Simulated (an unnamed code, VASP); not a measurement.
How long does HSE06 take for Sc3AlN?

The system is a crystal of composition Sc3AlN. A run at the HSE06 level (5 atoms, 3×3×3 k mesh) needed 6.3 min in VASP, with 1 MPI rank on an AMD EPYC 7R13 (Zen 3).

Cell: 5 atoms, space group Pm-3m, edges of 4.309 Å, angles of 90°, 16.01 Å³ per atom. Single point with fields on a grid, run with VASP 6.6.1. Settings: plane waves to 520 eV with PAW (Al, N, Sc_sv); a 3×3×3 k mesh; no spin polarisation. HSE06 (PRECFOCK = Fast) took 6.3 min with 1 MPI rank on an AMD EPYC 7R13 (Zen 3). Result: no gap, pressure 8.3 GPa.

The time of HSE06 includes a first step with PBE, which took 13 s.

Starting cell: 5 atoms, space group Pm-3m, edges of 4.415 Å, angles of 90°, 17.21 Å³ per atom. Relaxation of cell and atoms, computed with the unnamed code. Settings: plane waves to 420 eV with PAW; an 8×8×8 k mesh; no spin polarisation; PBE. Result: relaxed volume 17.24 Å³/atom, no gap.

Each step of the HSE06 run was launched with:
    mpirun -np 1 vasp_std > vasp.out

Each time is the wall time of a single run on a shared host, where other jobs can slow it. The 3×3×3 mesh is coarse, and a denser one would cost more. Results belong to these settings; their convergence is not shown here.
